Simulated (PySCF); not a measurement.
# The cost of calculations on C6H5N

C6H5N (SMILES N#CCC=C1C=C1) has 12 atoms, and is taken here as neutral and with spin multiplicity 1. An NMR calculation at the PBE0/pcSseg-1 level (144 basis functions) finished in 23 s in PySCF, on 1 thread of an Arm Neoverse N1.

Neighbour distances: C–N 1.14 Å, C–C 1.31 to 1.51 Å, C–H 1.06 to 1.10 Å. NMR calculations, run with PySCF 2.14.0 (with in-house routines). Settings: density fitting. Each run used 1 thread of an Arm Neoverse N1.
- revPBE (6-31G-J, 104 functions): 24 s; mean C shielding 90.3 ppm, mean H shielding 27.72 ppm, HOMO–LUMO gap 3.54 eV
- PBE0 (pcSseg-1, 144 functions; also field gradients): 23 s; mean C shielding 84.0 ppm, mean H shielding 26.24 ppm, HOMO–LUMO gap 5.61 eV

No cost ratio is given, since the runs differ in settings.

Times are wall-clock times, each measured once on a host shared with other jobs, which makes it rough. Results belong to these settings; their convergence is not shown here.
